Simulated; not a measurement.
C2H5AlClNO at 11 levels of theory: results, times and hardware

C2H5AlClNO (SMILES [CH3][Al]([OH])[C](=N)Cl) has 11 atoms, and is taken here as neutral and with spin multiplicity 1. A run at the CCSD(T)/def2-TZVPP level (278 basis functions) needed 5.1 min, on 4 threads of an Arm Neoverse V1. Every run below took under ten minutes.

Neighbour distances include: C–Cl 1.81 Å, Al–O 1.69 Å, Al–C 1.93 to 1.99 Å, C–N 1.25 Å. Single points, run with an electronic-structure code. Each one ran with 4 threads of an Arm Neoverse V1.

Method      Basis                       Energy (hartree)  Correlation energy (hartree)  HOMO–LUMO gap (eV)  Dipole (D)  Wall time  Notes
BLYP-D4     def2-TZVPP (278 functions)  −911.96385        –                             3.97                –           2.8 s
revPBE-D4   def2-TZVPP (278 functions)  −911.82685        –                             4.00                –           2.7 s
B97M-V      def2-TZVPP (278 functions)  −911.79423        –                             4.56                –           11 s
r²SCAN-D4   def2-TZVPP (278 functions)  −911.83480        –                             4.40                0.06        6.0 s      also forces
HSE06-D4    def2-TZVPP (278 functions)  −911.47685        –                             5.40                –           4.7 s
PBE0-D4     def2-TZVPP (278 functions)  −911.50153        –                             6.18                –           4.3 s
r²SCANh-D4  def2-TZVPP (278 functions)  −911.81811        –                             5.23                –           7.5 s
B2PLYP      def2-TZVPP (278 functions)  −911.59658        –                             –                   –           8.0 s      14 frozen orbitals
MP2         def2-QZVPP (518 functions)  −910.69484        −1.12085                      –                   –           31 s       14 frozen orbitals
RPA@PBE     def2-TZVPP (278 functions)  −911.14400        −1.66955                      –                   –           10 s       14 frozen orbitals
CCSD(T)     def2-TZVPP (278 functions)  −910.67188        −1.12735                      –                   –           5.1 min    14 frozen orbitals

On like hardware and at like settings, B2PLYP/def2-TZVPP took about 2.8 times as long as BLYP-D4/def2-TZVPP, RPA@PBE/def2-TZVPP about 3.5 times and CCSD(T)/def2-TZVPP about 110 times. No ratio to BLYP-D4/def2-TZVPP is drawn for r²SCAN-D4/def2-TZVPP or MP2/def2-QZVPP, since the runs differ in settings.

The CCSD(T)/def2-TZVPP run was launched with:
    dft run in.yaml --threads 4 --pin off --events-out ev --progress --plain --max-ram 10444MiB

Each time is the wall time of a single run on a host shared with other jobs, which makes it rough. The program was a development build of December 2026, and later builds may differ in speed. Unless noted, its times include a search for a lower state from other starts. Results belong to these settings; their convergence is not shown here.
